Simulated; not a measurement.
# The cost of calculations on C4H6N2Si

C4H6N2Si (SMILES N#CC1=N[SiH2]CC1) has 13 atoms, and is taken here as neutral and with spin multiplicity 1. A run at the CCSD(T)/def2-SVP level (132 basis functions) needed 15 s, on 4 threads of an Arm Neoverse V1. Every run below took under a minute.

Neighbour distances include: Si–N 1.79 Å, Si–C 1.91 Å, C–N 1.16 to 1.28 Å, C–C 1.46 to 1.55 Å. Single points, run with an electronic-structure code. Hardware for each run: 4 threads of an Arm Neoverse V1.
- MP2 (def2-TZVPP, 312 functions; 11 frozen orbitals): 7.5 s; energy −554.03935 hartree, correlation energy −1.13912 hartree
- CCSD(T) (def2-SVP, 132 functions; 11 frozen orbitals): 15 s; energy −553.51818 hartree, correlation energy −1.02320 hartree

No ratio is drawn from the two times, since the runs differ in settings.

Another geometry was used too. Neighbour distances include: Si–N 1.75 Å, Si–C 1.92 Å, C–N 1.15 to 1.27 Å, C–C 1.42 to 1.53 Å. Single point, computed with an electronic-structure code. Settings: def2-SVP (132 functions); no search from other starts. r²SCAN-D4 took 1.7 s on 4 threads of an Arm Neoverse V1. Result: energy −554.53924 hartree.

The CCSD(T)/def2-SVP run was launched with `dft run input.yaml --threads 4 --pin off --max-ram 7830MiB --events-out events.jsonl --progress --plain --runs-dir runs`.

Times are wall-clock times, each measured once on a shared host, where other jobs can slow it. The program was a development build of December 2026, and later builds may differ in speed. Unless noted, its times include a search for a lower state from other starts. Results belong to these settings; their convergence is not shown here.
